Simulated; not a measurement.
C6H21GaN2: results and run times by method

C6H21GaN2 has 30 atoms, and is taken here as neutral and with spin multiplicity 3, which need not be its ground state. A run at the PBE0-D4/def2-TZVP level (422 basis functions) finished in 1.7 min, on 4 threads of an Arm Neoverse V2.

Neighbour distances: Ga–N 2.35 Å, C–N 1.46 Å, Ga–H 1.61 Å, C–H 1.11 to 1.12 Å. Single points, computed with an electronic-structure code. Settings: def2-TZVP (422 functions); unrestricted; no search from other starts. Each run used 4 threads of an Arm Neoverse V2.

Method     Energy (hartree)  Wall time  Notes
PBE-D4     −2274.76854       31 s       started from an earlier run
r²SCAN-D4  −2275.29106       97 s       started from an earlier run
PBE0-D4    −2274.83645       1.7 min

No ratio to PBE-D4 is drawn for r²SCAN-D4 or PBE0-D4, because of different settings or a start from an earlier run.

The PBE0-D4 run was launched with:
    dft run in.yaml --threads 4 --pin off --events-out ev --progress --plain --max-ram 6963MiB

Times are wall-clock times, each measured once on a host shared with other jobs, which makes it rough. The program was a development build of December 2026, and later builds may differ in speed. Results belong to these settings; their convergence is not shown here.
